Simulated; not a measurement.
# Si71AsN95: results and run times by method

The system is a supercell of composition Si71AsN95 with a charge of +1 per cell. A run at the HSE06 level (167 atoms, 1×1×1 k mesh) needed 7.1 min, on 8 threads of an AMD EPYC 9R45 (Zen 5), building on an earlier run. Every run below took under ten minutes.

Cell: 167 atoms, edges of 13.273, 13.273 and 11.705 Å, angles of 90°, 90° and 120°, 10.69 Å³ per atom. Single points with forces, computed with an electronic-structure code. Settings: spin-polarised; total moment held. Hardware for each run: 8 threads of an AMD EPYC 9R45 (Zen 5).
- PBE (plane waves to 420 eV with PAW (an earlier set); 2×2×2 shifted mesh; started from an earlier run; also populations, field gradients and analysis of states): 73 s; gap 0.62 eV, largest force 0.036 eV/Å, net moment 1.00 μB
- r²SCAN (plane waves to 500 eV with PAW (an earlier set); 1×1×1 mesh): 32 s; gap 1.14 eV, largest force 0.572 eV/Å, net moment 1.00 μB
- HSE06 (plane waves to 420 eV with PAW (an earlier set); 1×1×1 mesh; started from an earlier run; also populations, field gradients and analysis of states): 7.1 min; gap 1.55 eV, largest force 0.778 eV/Å, net moment 1.00 μB

No ratio to PBE is drawn for r²SCAN or HSE06, since the runs differ in settings.

The HSE06 run was launched with `dft run input.yaml --threads 8 --pin off --max-ram 19783MiB --backend cpu --events-out ev --progress --plain --runs-dir out`.

Each time is the wall time of a single run on a shared host, where other jobs can slow it. The program was a development build of December 2026, and later builds may differ in speed. With spin, its times can include a search for a lower state. Gaps lie between the cell's highest filled and lowest empty level on the k mesh. Results belong to these settings; their convergence is not shown here.
